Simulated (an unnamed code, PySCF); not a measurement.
# How long does CCSD(T) take for CH8GeSi?

CH8GeSi (SMILES [SiH3][CH2][GeH3]) has 11 atoms, and is taken here as neutral and with spin multiplicity 1. A run at the CCSD(T)/def2-SVP level (104 basis functions) needed 6.6 s in the unnamed code, on 2 threads of an Arm Neoverse V2.

Neighbour distances include: Ge–C 1.96 Å, Si–C 1.88 Å, Ge–H 1.54 Å, Si–H 1.50 Å. Single points, run with the unnamed code. Hardware for each run: 2 threads of an Arm Neoverse V2.

| Method | Basis | Energy (hartree) | Correlation energy (hartree) | Wall time | Notes |
| --- | --- | --- | --- | --- | --- |
| MP2 | def2-TZVPP (233 functions) | −2407.42390 | −0.57840 | 4.5 s | 15 frozen orbitals |
| CCSD(T) | def2-SVP (104 functions) | −2406.98590 | −0.55188 | 6.6 s | 15 frozen orbitals |

No cost ratio is given, since the runs differ in settings.

Another geometry was used too. Neighbour distances include: Ge–C 1.96 Å, Si–C 1.90 Å, Ge–H 1.50 Å, Si–H 1.46 to 1.47 Å. TDDFT calculation with polarisability, run with PySCF 2.14.0 (with in-house routines). Settings: def2-SVPD (146 functions); density fitting; PBE0 (6 singlets and 2 triplets). Result: lowest singlet excitation 7.55 eV, HOMO–LUMO gap 8.73 eV.

Neighbour distances include: Ge–C 1.96 Å, Si–C 1.90 Å, Ge–H 1.50 Å, Si–H 1.46 to 1.47 Å. Single point, run with the unnamed code. Settings: def2-SVP (104 functions); no search from other starts. r²SCAN-D4 took 1.6 s on 2 threads of an Arm Neoverse V2. Result: energy −2408.95508 hartree, HOMO–LUMO gap 7.89 eV.

The CCSD(T)/def2-SVP run was launched with `dft run input.yaml --threads 2 --pin off --max-ram 5220MiB --events-out events.jsonl --progress --plain --runs-dir runs`.

Each time is the wall time of a single run on a host shared with other jobs, which makes it rough. The unnamed code was a development build of December 2026, and later builds may differ in speed. Unless noted, its times include a search for a lower state from other starts. The results hold for the settings shown, and need not be converged.
